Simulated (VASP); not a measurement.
# What PBE and r²SCAN cost for ThCu2Si2

The system is a crystal of composition ThCu2Si2. A run at the r²SCAN+U level (5 atoms, 7×7×7 k mesh) finished in 7.6 min in VASP, with 1 MPI rank on an Intel Xeon Platinum 8488C (Sapphire Rapids).

Cell: 5 atoms, space group I4/mmm, edges of 4.085, 4.085 and 5.860 Å, angles of 69.6°, 69.6° and 90°, 17.01 Å³ per atom. Single point with forces and stress, run with VASP 6.6.1. Settings: plane waves to 600 eV with PAW (Cu, Si, Th); a 9×9×9 k mesh; no spin polarisation. PBE took 5.5 min with 1 MPI rank on an Intel Xeon. Result: no gap, pressure −1.7 GPa, largest force 0.305 eV/Å.

Another cell: 5 atoms, space group I4/mmm, edges of 4.174, 4.174 and 5.678 Å, angles of 68.4°, 68.4° and 90°, 16.90 Å³ per atom. Single point with forces and stress, computed with VASP 6.6.1. Settings: plane waves to 800 eV with PAW (Cu, Si, Th); a 7×7×7 k mesh; no spin polarisation. r²SCAN+U (U = 6.33 eV on Cu) took 7.6 min with 1 MPI rank on an Intel Xeon Platinum 8488C (Sapphire Rapids). Result: no gap, pressure −2.8 GPa, largest force 0.394 eV/Å.

The time of r²SCAN+U includes a first step with PBE, which took 2.1 min.

Each step of the r²SCAN+U run was launched with `mpirun -np 1 vasp_std > vasp.out`.

Each time is the wall time of a single run on a shared host, where other jobs can slow it. Results belong to these settings; their convergence is not shown here.
